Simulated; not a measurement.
How long does RPA@PBE take for C24H20Si?

C24H20Si (SMILES c1ccc([Si](c2ccccc2)(c2ccccc2)c2ccccc2)cc1) has 45 atoms, and is taken here as neutral and with spin multiplicity 1. A run at the RPA@PBE/def2-SVP level (454 basis functions) finished in 15 s, on one NVIDIA H100 GPU and 2 threads of an AMD EPYC 7R13 (Zen 3), building on an earlier run. Every run below took under a minute.

Neighbour distances: Si–C 1.89 Å, C–C 1.40 to 1.41 Å, C–H 1.10 Å. Single points, computed with an electronic-structure code. Settings: no search from other starts. Hardware for each run: one NVIDIA H100 GPU and 2 threads of an AMD EPYC 7R13 (Zen 3).

Method     Basis                      Energy (hartree)  Correlation energy (hartree)  HOMO–LUMO gap (eV)  Wall time  Notes
LDA        def2-TZVP (901 functions)  −1206.77036       –                             4.32                14 s       density fitting; started from an earlier run
PBE-D4     def2-TZVP (901 functions)  −1215.16020       –                             4.37                14 s       density fitting; started from an earlier run
r²SCAN-D4  def2-TZVP (901 functions)  −1215.91050       –                             4.68                16 s       density fitting; started from an earlier run
HF         6-31G (269 functions)      −1209.07478       –                             11.91               9.0 s
B3LYP-D4   def2-TZVP (901 functions)  −1216.58920       –                             5.79                14 s       density fitting; started from an earlier run
PBE0-D4    def2-TZVP (901 functions)  −1215.26856       –                             6.17                17 s       density fitting; started from an earlier run; also forces
ωB97M-V    6-31G (269 functions)      −1215.50051       –                             –                   25 s       unrestricted; also forces
MP2        def2-SVP (454 functions)   −1211.89963       −3.21532                      –                   14 s       29 frozen orbitals; started from an earlier run
RPA@PBE    def2-SVP (454 functions)   −1213.53571       −5.02082                      –                   15 s       29 frozen orbitals; started from an earlier run

No ratio to PBE-D4/def2-TZVP is drawn for the higher levels, because of different settings or a start from an earlier run.

The RPA@PBE/def2-SVP run was launched with:
    dft run in.yaml --threads 2 --pin off --events-out ev --progress --plain --max-ram 32768MiB --backend cuda --devices 0, --max-vram 18GiB

Times are wall-clock times, each measured once on a shared host, where other jobs can slow it. Other jobs may have used the GPU too. The times of the program are those of a development build of December 2026. Results belong to these settings; their convergence is not shown here.
